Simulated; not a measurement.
# The cost of calculations on Ga4N4

Ga4N4 has 8 atoms, and is taken here as neutral and with spin multiplicity 1. A run at the RPA@PBE/def2-TZVP level (316 basis functions) finished in 19 s, on 4 threads of an Arm Neoverse V1, building on an earlier run. Every run below took under a minute.

Neighbour distances: Ga–N 2.13 to 2.41 Å, N–N 1.29 to 1.34 Å. Single points, run with an electronic-structure code. Settings: no search from other starts. Each run used 4 threads of an Arm Neoverse V1.

| Method | Basis | Energy (hartree) | Correlation energy (hartree) | HOMO–LUMO gap (eV) | Dipole (D) | Wall time | Notes |
| --- | --- | --- | --- | --- | --- | --- | --- |
| PBE-D4 | def2-TZVP (316 functions) | −7917.13789 | – | 1.77 | – | 7.0 s | started from an earlier run |
| r²SCAN-D4 | def2-TZVP (316 functions) | −7918.34031 | – | 2.09 | – | 15 s | started from an earlier run |
| HF | def2-TZVP (316 functions) | −7910.80193 | – | 8.12 | – | 16 s | started from an earlier run |
| B3LYP-D4 | 6-31G (144 functions) | −7917.19650 | – | 2.92 | – | 4.9 s |  |
| CAM-B3LYP-D4 | def2-TZVP (316 functions) | −7918.87855 | – | 5.55 | – | 21 s | started from an earlier run |
| PBE0-D4 | def2-TZVP (316 functions) | −7917.24967 | – | 3.40 | 1.56 | 33 s | started from an earlier run; also forces |
| PBE-QIDH | def2-TZVP (316 functions) | −7915.82808 | – | – | – | 28 s | 40 frozen orbitals; started from an earlier run |
| MP2 | def2-TZVP (316 functions) | −7912.46661 | −1.66458 | – | – | 20 s | 40 frozen orbitals; started from an earlier run |
| RPA@PBE | def2-TZVP (316 functions) | −7913.10237 | −2.46226 | – | – | 19 s | 40 frozen orbitals; started from an earlier run |

No ratio to PBE-D4/def2-TZVP is drawn for the higher levels, because of different settings or a start from an earlier run.

The RPA@PBE/def2-TZVP run was launched with `dft run in.yaml --threads 4 --pin off --events-out ev --progress --plain --max-ram 4787MiB`.

Times are wall-clock times, each measured once on a host shared with other jobs, which makes it rough. The program was a development build of December 2026, and later builds may differ in speed. The results hold for the settings shown, and need not be converged.
